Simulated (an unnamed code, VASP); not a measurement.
Timings for SrBr2: PBE, HSE06 and more

The system is a slab of composition SrBr2. A run at the HSE06 level (3 atoms, 6×6×1 k mesh) needed 41 s in the unnamed code, on one NVIDIA H100 GPU and 2 threads of an AMD EPYC 7R13 (Zen 3).

Cell: 3 atoms, edges of 4.574, 4.574 and 31.132 Å, angles of 90°, 90° and 120°. Single points with forces, stress and bands on a path, run with the unnamed code. Settings: a 6×6×1 k mesh; no spin polarisation.

Method  Basis        Gap (eV)  Largest force (eV/Å)  Wall time  Hardware                                            Notes
PBE     PAW, 420 eV  5.08      0.059                 3.9 s      2 threads, Arm Neoverse V2
r²SCAN  PAW, 500 eV  5.85      0.003                 10 s       2 threads, AMD EPYC 7R13 (Zen 3)
HF      PAW, 420 eV  11.83     0.336                 26 s       1 × NVIDIA H100 + 2 threads, AMD EPYC 7R13 (Zen 3)
HSE06   PAW, 420 eV  6.26      0.014                 41 s       1 × NVIDIA H100 + 2 threads, AMD EPYC 7R13 (Zen 3)
PBE0    PAW, 420 eV  6.98      0.018                 27 s       1 × NVIDIA H100 + 2 threads, AMD EPYC 7R13 (Zen 3)  also fields on a grid

No ratio to PBE is drawn for r²SCAN, HSE06 or PBE0, since the runs differ in hardware or settings. The gap is 1.18 eV wider with HSE06 than with PBE.

Another structure of this composition, at the start: 3 atoms, edges of 4.377, 4.377 and 31.679 Å, angles of 90°, 90° and 120°. Relaxations of the atoms and part of the cell, run with the unnamed code. Settings: a 6×6×1 k mesh; no spin polarisation. Each one ran with one NVIDIA H100 GPU and 2 threads of an AMD EPYC 7R13 (Zen 3).

Method  Basis        Gap (eV)  Wall time
LDA     PAW, 420 eV  4.24      13 s
r²SCAN  PAW, 500 eV  4.86      18 s

No cost ratio is given, since the runs differ in settings.

Cell: 3 atoms, edges of 4.574, 4.574 and 31.132 Å, angles of 90°, 90° and 120°. Single points with forces and stress, run with VASP 6.6.1. Settings: a 6×6×1 k mesh; no spin polarisation.

Method   Basis                    Gap (eV)  Largest force (eV/Å)
PBE      PAW (Br, Sr_sv), 400 eV  5.08      0.076
r²SCAN   PAW (Br, Sr_sv), 440 eV  5.85      0.009
r²SCANh  PAW (Br, Sr_sv), 440 eV  6.48      0.009

The starting cell is the same as just above. Relaxation of the atoms and part of the cell, run with the unnamed code. Further output: fields on a grid. Settings: plane waves to 420 eV with PAW; a 6×6×1 k mesh; no spin polarisation. HSE06 took 78 s on one NVIDIA H100 GPU and 2 threads of an AMD EPYC 7R13 (Zen 3). Result: gap 6.23 eV.

Each step of the r²SCANh run was launched with:
    mpirun -np 1 vasp_std > vasp.out

Times are wall-clock times, each measured once on a shared host, where other jobs can slow it. Other jobs may have used the GPU too. The times of the unnamed code are those of a development build of December 2026. Gaps lie between the cell's highest filled and lowest empty level on the k mesh. Results belong to these settings; their convergence is not shown here.
